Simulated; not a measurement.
# CH2AgBrSi: results and run times by method

CH2AgBrSi (SMILES C=[Si](Br)[Ag]) has 6 atoms, and is taken here as neutral and with spin multiplicity 1. A run at the CCSD(T)/def2-SVP level (105 basis functions) finished in 18 s, on 2 threads of an Arm Neoverse V1. Every run below took under a minute.

Neighbour distances: Ag–Si 2.38 Å, Si–Br 2.27 Å, Si–C 1.73 Å, C–H 1.10 Å. Single points, computed with an electronic-structure code. Settings: core potential. Hardware for each run: 2 threads of an Arm Neoverse V1.
- PBE0 (def2-TZVPD, 195 functions; also forces): 9.6 s; energy −3049.51460 hartree, HOMO–LUMO gap 3.30 eV, dipole 4.93 D
- MP2 (def2-TZVPP, 205 functions; 15 frozen orbitals): 6.3 s; energy −3047.75909 hartree, correlation energy −1.23433 hartree
- CCSD(T) (def2-SVP, 105 functions; 15 frozen orbitals): 18 s; energy −3046.86033 hartree, correlation energy −0.83289 hartree

No ratio to PBE0/def2-TZVPD is drawn for MP2/def2-TZVPP or CCSD(T)/def2-SVP, since the runs differ in settings.

Another geometry was used too. Neighbour distances: Ag–Si 2.44 Å, Si–Br 2.37 Å, Si–C 1.77 Å, C–H 1.08 Å. Single point, run with an electronic-structure code. Settings: def2-SVP (105 functions); no search from other starts; core potential. r²SCAN-D4 took 2.1 s on 2 threads of an Arm Neoverse V1. Result: energy −3049.47696 hartree.

The CCSD(T)/def2-SVP run was launched with `dft run input.yaml --threads 2 --pin off --max-ram 4350MiB --events-out events.jsonl --progress --plain --runs-dir runs`.

Times are wall-clock times, each measured once on a shared host, where other jobs can slow it. The program was a development build of December 2026, and later builds may differ in speed. Unless noted, its times include a search for a lower state from other starts. The results hold for the settings shown, and need not be converged.
